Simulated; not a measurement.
The cost of calculations on NH3O

NH3O has 5 atoms, and is taken here as neutral and with spin multiplicity 1. A run at the r²SCAN-D4/def2-SVP level (43 basis functions) took 0.73 s, on 1 thread of an Arm Neoverse V2.

Neighbour distances: N–O 1.58 Å, O–H 0.97 to 0.98 Å, N–H 1.02 Å. Single points, run with an electronic-structure code. Each one ran with 1 thread of an Arm Neoverse V2.

Method     Basis                    Energy (hartree)  Wall time  Notes
r²SCAN-D4  def2-SVP (43 functions)  −131.42365        0.73 s     no search from other starts
HF         STO-3G (13 functions)    −129.13472        0.06 s

No ratio is drawn from the two times, since the runs differ in settings.

The r²SCAN-D4/def2-SVP run was launched with:
    dft run input.yaml --threads 1 --pin off --max-ram 2610MiB --events-out events.jsonl --progress --plain --runs-dir runs

Times are wall-clock times, each measured once on a shared host, where other jobs can slow it. The program was a development build of December 2026, and later builds may differ in speed. Unless noted, its times include a search for a lower state from other starts. Results belong to these settings; their convergence is not shown here.
